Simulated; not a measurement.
# C4H12GeO2: results and run times by method

C4H12GeO2 has 19 atoms, and is taken here as neutral and with spin multiplicity 1. A run at the RPA@PBE/def2-TZVP level (306 basis functions) finished in 14 s, on 4 threads of an Arm Neoverse V2, building on an earlier run.

Neighbour distances: Ge–O 1.81 Å, Ge–C 1.95 Å, C–O 1.41 Å, C–H 1.11 to 1.12 Å. Single points, run with an electronic-structure code. Settings: no search from other starts. Each one ran with 4 threads of an Arm Neoverse V2.

| Method | Basis | Energy (hartree) | Correlation energy (hartree) | HOMO–LUMO gap (eV) | Dipole (D) | Wall time | Notes |
| --- | --- | --- | --- | --- | --- | --- | --- |
| PBE-D4 | def2-TZVP (306 functions) | −2386.57732 | – | 5.86 | 0.94 | 5.5 s | started from an earlier run; also forces |
| revPBE-D4 | def2-TZVP (306 functions) | −2387.04816 | – | 5.90 | – | 4.6 s | started from an earlier run |
| r²SCAN-D4 | def2-TZVP (306 functions) | −2387.08907 | – | 6.78 | – | 8.5 s | started from an earlier run |
| HF | def2-TZVP (306 functions) | −2383.71785 | – | 14.68 | – | 5.5 s | started from an earlier run |
| BHLYP-D4 | def2-TZVP (306 functions) | −2387.08417 | – | 10.46 | – | 8.5 s | started from an earlier run |
| PBE0-D4 | def2-TZVP (306 functions) | −2386.65755 | – | 8.29 | – | 10 s | started from an earlier run |
| PBE-QIDH | cc-pVDZ (171 functions) | −2386.00248 | – | – | – | 3.3 s | 15 frozen orbitals |
| MP2 | def2-TZVP (306 functions) | −2385.12869 | −1.41081 | – | – | 9.5 s | 15 frozen orbitals; started from an earlier run |
| RPA@PBE | def2-TZVP (306 functions) | −2385.88793 | −2.26519 | – | – | 14 s | 15 frozen orbitals; started from an earlier run |

No ratio to PBE-D4/def2-TZVP is drawn for the higher levels, since the runs differ in settings.

The RPA@PBE/def2-TZVP run was launched with `dft run in.yaml --threads 4 --pin off --events-out ev --progress --plain --max-ram 4787MiB`.

Each time is the wall time of a single run on a host shared with other jobs, which makes it rough. The program was a development build of December 2026, and later builds may differ in speed. The results hold for the settings shown, and need not be converged.
